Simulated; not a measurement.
# FeIn15P16 at 3 levels of theory: results, times and hardware

The system is a supercell of composition FeIn15P16 with a charge of −1 per cell. A run at the HSE06 level (32 atoms, 1×1×1 shifted k mesh) needed 52 s, on one NVIDIA H100 GPU and 2 threads of an AMD EPYC 7R13 (Zen 3), building on an earlier run. Every run below took under a minute.

Cell: 32 atoms, edges of 10.233 Å, angles of 109.5°, 25.78 Å³ per atom. Single points with forces, computed with an electronic-structure code. Settings: a 1×1×1 shifted k mesh; spin-polarised; total moment held. Each one ran with one NVIDIA H100 GPU and 2 threads of an AMD EPYC 7R13 (Zen 3).

| Method | Basis | Gap (eV) | Largest force (eV/Å) | Net moment (μB) | Wall time | Notes |
| --- | --- | --- | --- | --- | --- | --- |
| PBE | PAW (an earlier set), 550 eV | 0.18 | 0.002 | 4.00 | 4.6 s |  |
| r²SCAN | PAW (an earlier set), 500 eV | 0.73 | 0.405 | 4.00 | 5.0 s |  |
| HSE06 | PAW (an earlier set), 420 eV | – | 0.872 | – | 52 s | started from an earlier run; also populations, field gradients and analysis of states |

No ratio to PBE is drawn for r²SCAN or HSE06, since the runs differ in settings. At one k point in this cell, the results of HSE06 may be off.

Each time is the wall time of a single run on a shared host, where other jobs can slow it. Other jobs may have used the GPU too. The program was a development build of December 2026, and later builds may differ in speed. With spin, its times can include a search for a lower state. Gaps lie between the cell's highest filled and lowest empty level on the k mesh. The 1×1×1 mesh is coarse, and a denser one would cost more. Some runs may not have reached the lowest state. Results belong to these settings; their convergence is not shown here.
